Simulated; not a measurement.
# What LDA and CCSD(T) cost for CH6GeOSi

CH6GeOSi has 10 atoms, and is taken here as neutral and with spin multiplicity 1. A run at the CCSD(T)/def2-TZVPP level (236 basis functions) finished in 2.5 min, on 4 threads of an Arm Neoverse V2. Every run below took under five minutes.

Neighbour distances include: Ge–Si 2.58 Å, Ge–O 1.82 Å, Ge–C 1.97 Å, Si–O 1.66 Å. Single points, run with an electronic-structure code. Each run used 4 threads of an Arm Neoverse V2.

| Method | Basis | Energy (hartree) | Correlation energy (hartree) | HOMO–LUMO gap (eV) | Dipole (D) | Wall time | Notes |
| --- | --- | --- | --- | --- | --- | --- | --- |
| LDA | def2-TZVPP (236 functions) | −2478.28597 | – | 5.23 | – | 1.4 s |  |
| BLYP-D4 | def2-TZVPP (236 functions) | −2483.56769 | – | 5.44 | – | 2.3 s |  |
| B97M-V | def2-TZVPP (236 functions) | −2483.06312 | – | 6.05 | – | 11 s |  |
| r²SCAN-D4 | def2-TZVPP (236 functions) | −2483.44842 | – | 6.07 | 2.12 | 6.0 s | also forces |
| HSE06-D4 | def2-TZVPP (236 functions) | −2483.02068 | – | 6.93 | – | 3.6 s |  |
| PBE0-D4 | def2-TZVPP (236 functions) | −2483.03328 | – | 7.70 | – | 3.5 s |  |
| r²SCANh-D4 | def2-TZVPP (236 functions) | −2483.43325 | – | 6.90 | – | 6.0 s |  |
| PBE-QIDH | def2-TZVPP (236 functions) | −2482.60398 | – | – | – | 6.0 s | 16 frozen orbitals |
| MP2 | def2-QZVPP (453 functions) | −2481.78328 | −1.08905 | – | – | 25 s | 16 frozen orbitals |
| RPA@PBE | def2-TZVPP (236 functions) | −2481.85412 | −1.28628 | – | – | 5.5 s | 16 frozen orbitals |
| CCSD(T) | def2-TZVPP (236 functions) | −2481.48560 | −0.84835 | – | – | 2.5 min | 16 frozen orbitals |

With matching settings and hardware, PBE-QIDH/def2-TZVPP took about 4.5 times as long as LDA/def2-TZVPP, RPA@PBE/def2-TZVPP about 4.1 times and CCSD(T)/def2-TZVPP about 110 times. No ratio to LDA/def2-TZVPP is drawn for r²SCAN-D4/def2-TZVPP or MP2/def2-QZVPP, since the runs differ in settings.

The CCSD(T)/def2-TZVPP run was launched with `dft run in.yaml --threads 4 --pin off --events-out ev --progress --plain --max-ram 10444MiB`.

Each time is the wall time of a single run on a host shared with other jobs, which makes it rough. The program was a development build of December 2026, and later builds may differ in speed. Unless noted, its times include a search for a lower state from other starts. The results hold for the settings shown, and need not be converged.
